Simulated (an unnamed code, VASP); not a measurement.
# What PBE and HSE06 cost for LiNbO3

The system is a crystal of composition LiNbO3. A run at the HSE06 level (10 atoms, 4×4×4 k mesh) finished in 92 s in the unnamed code, on 4 threads of an Arm Neoverse V2.

Cell: 10 atoms, space group C2/m, edges of 5.452, 5.452 and 5.052 Å, angles of 95.3°, 95.3° and 124.9°, 12.06 Å³ per atom. Single points with forces, stress and bands on a path, computed with the unnamed code. Settings: no spin polarisation. Each run used 4 threads of an Arm Neoverse V2.
- PBE (plane waves to 420 eV with PAW; 6×6×6 mesh; also fields on a grid): 6.6 s; gap 3.72 eV, pressure 3.5 GPa, largest force 0.265 eV/Å
- r²SCAN (plane waves to 500 eV with PAW; 6×6×6 mesh): 11 s; gap 4.12 eV, pressure 0.0 GPa, largest force 0.006 eV/Å
- HSE06 (plane waves to 420 eV with PAW; 4×4×4 mesh): 92 s; gap 5.21 eV, pressure −2.5 GPa, largest force 0.439 eV/Å
- PBE0 (plane waves to 420 eV with PAW; 4×4×4 mesh; also fields on a grid): 95 s; gap 5.98 eV, pressure −2.5 GPa, largest force 0.437 eV/Å

No ratio to PBE is drawn for r²SCAN, HSE06 or PBE0, since the runs differ in settings.

Starting cell: 10 atoms, space group C2/m, edges of 5.505, 5.505 and 5.147 Å, angles of 96.3°, 96.3° and 124.4°, 12.50 Å³ per atom. Relaxations of cell and atoms, run with VASP 6.6.1. Settings: a 4×4×4 k mesh; no spin polarisation.
- LDA (plane waves to 750 eV with PAW (Li_sv, Nb_sv, O)): relaxed volume 11.32 Å³/atom, gap 3.48 eV
- r²SCAN+rVV10 (plane waves to 830 eV with PAW (Li_sv, Nb_sv, O)): relaxed volume 11.65 Å³/atom, gap 3.93 eV

The HSE06 run was launched with `dft run input.yaml --threads 4 --pin off --max-ram 6451MiB --backend cpu --events-out ev --progress --plain --runs-dir out`.

Times are wall-clock times, each measured once on a host shared with other jobs, which makes it rough. The unnamed code was a development build of December 2026, and later builds may differ in speed. Gaps are read on the k mesh, which can miss the band edges. The results hold for the settings shown, and need not be converged.
